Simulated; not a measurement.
# The cost of calculations on AgAl31P32

The system is a supercell of composition AgAl31P32. A run at the HSE06 level (64 atoms, 1×1×1 shifted k mesh) finished in 6.1 min, on 7 threads of an Arm Neoverse V2.

Starting cell: 64 atoms, edges of 10.940 Å, angles of 90°, 20.46 Å³ per atom. Relaxation of the atoms, computed with an electronic-structure code. Further output: populations. Settings: plane waves to 420 eV with PAW; a 1×1×1 shifted k mesh; no spin polarisation; symmetry off. PBEsol took 38 s on 7 threads of an Arm Neoverse V2. Result: no gap.

Cell: 64 atoms, edges of 10.940 Å, angles of 90°, 20.46 Å³ per atom. Its atoms' positions may differ from those above. Single point with forces, populations and analysis of states, run with an electronic-structure code. Settings: plane waves to 420 eV with PAW; a 1×1×1 shifted k mesh; no spin polarisation; symmetry off. HSE06 took 6.1 min on 7 threads of an Arm Neoverse V2. Result: gap 0.33 eV, largest force 0.335 eV/Å.

The HSE06 run was launched with `dft run in.yaml --threads 7 --pin off --max-ram 13300MiB --runs-dir r --events-out ev --progress --plain`.

Times are wall-clock times, each measured once on a host shared with other jobs, which makes it rough. The program was a development build of December 2026, and later builds may differ in speed. Gaps lie between the cell's highest filled and lowest empty level on the k mesh. The 1×1×1 mesh is coarse, and a denser one would cost more. The results hold for the settings shown, and need not be converged.
